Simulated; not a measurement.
# Ga16Si16C16N16 at 2 levels of theory: results, times and hardware

The system is an interface cell of composition Ga16Si16C16N16. A run at the HSE06 level (64 atoms, 3×4×1 k mesh) took 94 s, on one NVIDIA H100 GPU and 4 threads of an AMD EPYC 7R13 (Zen 3). Every run below took under five minutes.

Cell: 64 atoms, edges of 5.048, 3.076 and 43.779 Å, angles of 90°. Single points with forces, populations, fields on a grid and analysis of states, computed with an electronic-structure code. Settings: a 3×4×1 k mesh; no spin polarisation. Each run used one NVIDIA H100 GPU and 4 threads of an AMD EPYC 7R13 (Zen 3).
- r²SCAN (plane waves to 500 eV with PAW): 16 s; gap 2.03 eV, largest force 0.099 eV/Å
- HSE06 (plane waves to 420 eV with PAW): 94 s; gap 2.74 eV, largest force 0.125 eV/Å

No cost ratio is given, since the runs differ in settings.

The HSE06 run was launched with `dft run in.yaml --threads 4 --pin off --max-ram 61750MiB --runs-dir r --events-out ev --progress --plain --backend cuda --devices 0, --max-vram 37GiB`.

Each time is the wall time of a single run on a shared host, where other jobs can slow it. Other jobs may have used the GPU too. The times of the program are those of a development build of December 2026. Gaps lie between the cell's highest filled and lowest empty level on the k mesh. The results hold for the settings shown, and need not be converged.
